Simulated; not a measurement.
# The cost of calculations on ScCu2

The system is a crystal of composition ScCu2. A run at the r²SCAN level (6 atoms, 8×8×8 k mesh) needed 22 s, on 1 thread of an Intel Xeon at 2.7 GHz.

Cell: 6 atoms, space group Fd-3m, edges of 5.054 Å, angles of 60°, 15.21 Å³ per atom. Single points with forces and stress, run with an electronic-structure code. Settings: an 8×8×8 k mesh; no spin polarisation. Each run used 1 thread of an Intel Xeon at 2.7 GHz.

| Method | Basis | Gap (eV) | Pressure (GPa) | Wall time | Notes |
| --- | --- | --- | --- | --- | --- |
| PBE | PAW, 420 eV | none | 0.0 | 62 s | also bands on a path, DOS, Bader charges, populations and fields on a grid |
| r²SCAN | PAW, 500 eV | none | −3.2 | 22 s |  |

No ratio is drawn from the two times, since the runs differ in settings.

The r²SCAN run was launched with `dft run input.yaml --threads 1 --pin off --max-ram 2560MiB --backend cpu --events-out ev --progress --plain --runs-dir out`.

Times are wall-clock times, each measured once on a shared host, where other jobs can slow it. The times of the program are those of a development build of December 2026. The results hold for the settings shown, and need not be converged.
